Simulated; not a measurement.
# SiN2H7: results and run times by method

SiN2H7 (SMILES N[SiH2][NH3+]) has 10 atoms, and is taken here with a charge of +1 and with spin multiplicity 1. A run at the CCSD(T)/def2-TZVP level (141 basis functions) needed 42 s, on 1 thread of an AMD EPYC (Zen 3).

Neighbour distances: Si–N 1.68 to 1.96 Å, Si–H 1.47 Å, N–H 1.02 to 1.03 Å. Single points, run with an electronic-structure code. Each one ran with 1 thread of an AMD EPYC (Zen 3).
- PBE0 (def2-TZVPD, 180 functions; also forces): 13 s; energy −402.82463 hartree, HOMO–LUMO gap 7.87 eV
- CCSD(T) (def2-TZVP, 141 functions; 7 frozen orbitals): 42 s; energy −402.39949 hartree, correlation energy −0.59372 hartree

No cost ratio is given, since the runs differ in settings.

Neighbour distances at the start: Si–N 1.70 to 1.95 Å, Si–H 1.45 Å, N–H 1.01 to 1.02 Å. Geometry optimisation, computed with an electronic-structure code. Settings: 6-31G (45 functions). r²SCAN took 25 s on 1 thread of an Arm Neoverse V2. Result: energy −402.83540 hartree.

The CCSD(T)/def2-TZVP run was launched with `dft run input.yaml --threads 1 --pin off --max-ram 2610MiB --events-out events.jsonl --progress --plain --runs-dir runs`.

Each time is the wall time of a single run on a host shared with other jobs, which makes it rough. The times of the program are those of a development build of December 2026. Unless noted, its times include a search for a lower state from other starts. The results hold for the settings shown, and need not be converged.
